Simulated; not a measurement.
The cost of calculations on C2H4AlSi

C2H4AlSi (SMILES C[C]1=[Si][AlH]1) has 8 atoms, and is taken here as neutral and with spin multiplicity 2. A run at the CCSD(T)/def2-SVP level (84 basis functions) needed 15 s, on 2 threads of an Intel Xeon at 2.5 GHz (Skylake/Cascade Lake). Every run below took under a minute.

Neighbour distances include: Al–Si 2.35 Å, Si–C 1.76 Å, Al–C 1.93 Å, C–C 1.49 Å. Single points, computed with an electronic-structure code. Settings: unrestricted. Each run used 2 threads of an Intel Xeon at 2.5 GHz (Skylake/Cascade Lake).

Method   Basis                       Energy (hartree)  Correlation energy (hartree)  Wall time  Notes
MP2      def2-TZVPP (202 functions)  −609.36221        −0.50254                      24 s       12 frozen orbitals
CCSD(T)  def2-SVP (84 functions)     −609.06321        −0.47417                      15 s       12 frozen orbitals

No ratio is drawn from the two times, since the runs differ in settings.

Another geometry was used too. Neighbour distances include: Al–Si 2.39 Å, Si–C 1.83 Å, Al–C 1.99 Å, C–C 1.50 Å. Single point, run with an electronic-structure code. Settings: def2-SVP (84 functions); unrestricted; no search from other starts. r²SCAN-D4 took 4.5 s on 2 threads of an Intel Xeon at 2.5 GHz (Skylake/Cascade Lake). Result: energy −610.11558 hartree.

The CCSD(T)/def2-SVP run was launched with:
    dft run input.yaml --threads 2 --pin off --max-ram 4350MiB --events-out events.jsonl --progress --plain --runs-dir runs

Each time is the wall time of a single run on a shared host, where other jobs can slow it. The times of the program are those of a development build of December 2026. Unless noted, its times include a search for a lower state from other starts. Results belong to these settings; their convergence is not shown here.
